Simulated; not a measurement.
# How long does CCSD(T) take for C2H7BO?

C2H7BO has 11 atoms, and is taken here as neutral and with spin multiplicity 1. A run at the CCSD(T)/def2-TZVPP level (222 basis functions) needed 70 s, on 4 threads of an Arm Neoverse V1.

Neighbour distances include: C–O 1.21 Å, B–O 1.64 Å, B–C 1.59 Å, C–H 1.09 to 1.10 Å. Single points, run with an electronic-structure code. Hardware for each run: 4 threads of an Arm Neoverse V1.

| Method | Basis | Energy (hartree) | Correlation energy (hartree) | HOMO–LUMO gap (eV) | Wall time | Notes |
| --- | --- | --- | --- | --- | --- | --- |
| LDA | def2-TZVPP (222 functions) | −178.92808 | – | – | 0.95 s |  |
| PBE-D4 | def2-TZVPP (222 functions) | −180.29474 | – | – | 1.6 s |  |
| B97M-V | def2-TZVPP (222 functions) | −180.51810 | – | – | 7.0 s |  |
| r²SCAN-D4 | def2-TZVPP (222 functions) | −180.42174 | – | – | 3.0 s |  |
| HF | STO-3G (27 functions) | −177.05942 | – | – | 0.10 s |  |
| B3LYP-D4 | def2-TZVPP (222 functions) | −180.55366 | – | – | 1.8 s |  |
| PBE0-D4 | def2-TZVPP (222 functions) | −180.31219 | – | 4.94 | 1.8 s |  |
| ωB97M-V | def2-TZVPP (222 functions) | −180.43797 | – | – | 5.5 s |  |
| B2PLYP | def2-TZVPP (222 functions) | −180.37531 | – | – | 3.5 s | 4 frozen orbitals |
| MP2 | def2-QZVPP (438 functions) | −180.14207 | −0.74589 | – | 16 s | 4 frozen orbitals |
| RPA@PBE | def2-TZVPP (222 functions) | −180.51664 | −1.17872 | – | 4.7 s | 4 frozen orbitals |
| CCSD(T) | def2-TZVPP (222 functions) | −180.15453 | −0.76706 | – | 70 s | 4 frozen orbitals |

On like hardware and at like settings, B2PLYP/def2-TZVPP took about 2.2 times as long as PBE-D4/def2-TZVPP, RPA@PBE/def2-TZVPP about 2.9 times and CCSD(T)/def2-TZVPP about 44 times. No ratio to PBE-D4/def2-TZVPP is drawn for MP2/def2-QZVPP, since the runs differ in settings.

The CCSD(T)/def2-TZVPP run was launched with `dft run in.yaml --threads 4 --pin off --events-out ev --progress --plain --max-ram 9574MiB`.

Times are wall-clock times, each measured once on a host shared with other jobs, which makes it rough. The times of the program are those of a development build of December 2026. Unless noted, its times include a search for a lower state from other starts. Results belong to these settings; their convergence is not shown here.
